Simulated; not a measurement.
CaTe2 at 11 levels of theory: results, times and hardware

CaTe2 has 3 atoms, and is taken here as neutral and with spin multiplicity 1. A run at the CCSD(T)/def2-TZVPP level (136 basis functions) finished in 15 s, on 4 threads of an Intel Xeon at 2.7 GHz, building on an earlier run. Every run below took under a minute.

Neighbour distances: Te–Te 2.84 Å, Ca–Te 2.82 Å. Single points, computed with an electronic-structure code. Settings: no search from other starts. Hardware for each run: 4 threads of an Intel Xeon at 2.7 GHz.

Method      Basis                       Energy (hartree)  Correlation energy (hartree)  HOMO–LUMO gap (eV)  Wall time  Notes
BLYP-D4     def2-TZVP (136 functions)   −1213.64484       –                             0.65                1.6 s      core potential; started from an earlier run
PBE-D4      def2-TZVP (136 functions)   −1213.50668       –                             0.83                1.4 s      core potential; started from an earlier run
r²SCAN-D4   def2-TZVP (136 functions)   −1213.91011       –                             1.39                2.2 s      core potential; started from an earlier run
HF          STO-3G (67 functions)       −13764.29965      –                             5.27                0.81 s
LC-ωPBE     def2-TZVP (136 functions)   −1213.63121       –                             5.59                2.0 s      core potential; started from an earlier run
PBE0-D4     def2-TZVP (136 functions)   −1213.58370       –                             2.07                2.2 s      core potential; started from an earlier run
r²SCAN0-D4  def2-TZVP (136 functions)   −1213.85205       –                             2.43                2.7 s      core potential; started from an earlier run
B2PLYP      def2-TZVP (136 functions)   −1213.22612       –                             –                   3.8 s      13 frozen orbitals; core potential; started from an earlier run
MP2         def2-TZVP (136 functions)   −1211.97261       −1.11381                      –                   2.6 s      13 frozen orbitals; core potential; started from an earlier run
RPA@PBE     def2-TZVP (136 functions)   −1212.26820       −1.45815                      –                   4.0 s      13 frozen orbitals; core potential; started from an earlier run
CCSD(T)     def2-TZVPP (136 functions)  −1211.96359       −1.10479                      –                   15 s       13 frozen orbitals; core potential; started from an earlier run

No ratio to PBE-D4/def2-TZVP is drawn for the higher levels, because of different settings or a start from an earlier run.

The CCSD(T)/def2-TZVPP run was launched with:
    dft run in.yaml --threads 4 --pin off --events-out ev --progress --plain --max-ram 3916MiB

Each time is the wall time of a single run on a host shared with other jobs, which makes it rough. The times of the program are those of a development build of December 2026. The results hold for the settings shown, and need not be converged.
